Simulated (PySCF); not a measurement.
# What CAM-B3LYP and PBE0 cost for PH5Br

PH5Br (SMILES Br.[PH4+]) has 7 atoms, and is taken here with a charge of +1 and with spin multiplicity 1. An NMR calculation at the PBE0/pcSseg-2 level (176 basis functions) finished in 17 s in PySCF, on 1 thread of an Arm Neoverse V1. Every run below took under a minute.

Neighbour distances: Br–H 1.43 Å, P–H 1.40 Å. No bond of normal length joins HBr and PH4, which come within 3.16 Å. TDDFT calculation with polarisability, computed with PySCF 2.14.0 (with in-house routines). Settings: def2-TZVPD (145 functions); density fitting. CAM-B3LYP (6 singlets and 2 triplets) took 12 s on 1 thread of an Arm Neoverse V1. Result: lowest singlet excitation 6.73 eV, HOMO–LUMO gap 9.75 eV.

The geometry is the same as above. NMR calculation with field gradients, run with PySCF 2.14.0 (with in-house routines). Settings: pcSseg-2 (176 functions); density fitting. PBE0 took 17 s on 1 thread of an Arm Neoverse V1. Result: mean H shielding 26.05 ppm, HOMO–LUMO gap 7.40 eV.

Each time is the wall time of a single run on a host shared with other jobs, which makes it rough. The results hold for the settings shown, and need not be converged.
